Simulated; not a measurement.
# SiHOCl2: results and run times by method

SiHOCl2 has 5 atoms, and is taken here as neutral and with spin multiplicity 2. A run at the CCSD(T)/def2-SVP level (73 basis functions) needed 8.1 s, on 1 thread of an Arm Neoverse V1.

Neighbour distances: Si–Cl 2.06 to 2.08 Å, Si–O 1.66 Å, O–H 0.97 Å. Single points, run with an electronic-structure code. Settings: def2-SVP (73 functions); unrestricted. Each run used 1 thread of an Arm Neoverse V1.

| Method | Energy (hartree) | Correlation energy (hartree) | Wall time | Notes |
| --- | --- | --- | --- | --- |
| BLYP | −1285.34594 | – | 2.2 s |  |
| PBE | −1284.77001 | – | 2.3 s |  |
| r²SCAN | −1285.26024 | – | 6.6 s |  |
| HF | −1283.04282 | – | 0.97 s |  |
| B3LYP | −1285.41438 | – | 3.6 s |  |
| CAM-B3LYP | −1285.37595 | – | 4.2 s |  |
| ωB97M-V | −1285.29313 | – | 16 s |  |
| B2PLYP | −1284.88673 | – | 3.6 s | 16 frozen orbitals |
| MP2 | −1283.56591 | −0.52309 | 1.1 s | 16 frozen orbitals |
| RPA@PBE | −1283.83386 | −0.83172 | 3.0 s | 16 frozen orbitals |
| CCSD(T) | −1283.61077 | −0.56795 | 8.1 s | 16 frozen orbitals |

No ratio to PBE is drawn for the higher levels, since the runs differ in settings. MP2 gives 92 % of the correlation energy of CCSD(T).

The CCSD(T) run was launched with `dft run in.yaml --threads 1 --pin off --max-ram 3480MiB --events-out events.jsonl --progress --plain --runs-dir runs`.

Each time is the wall time of a single run on a host shared with other jobs, which makes it rough. The program was a development build of December 2026, and later builds may differ in speed. Unless noted, its times include a search for a lower state from other starts. The results hold for the settings shown, and need not be converged.
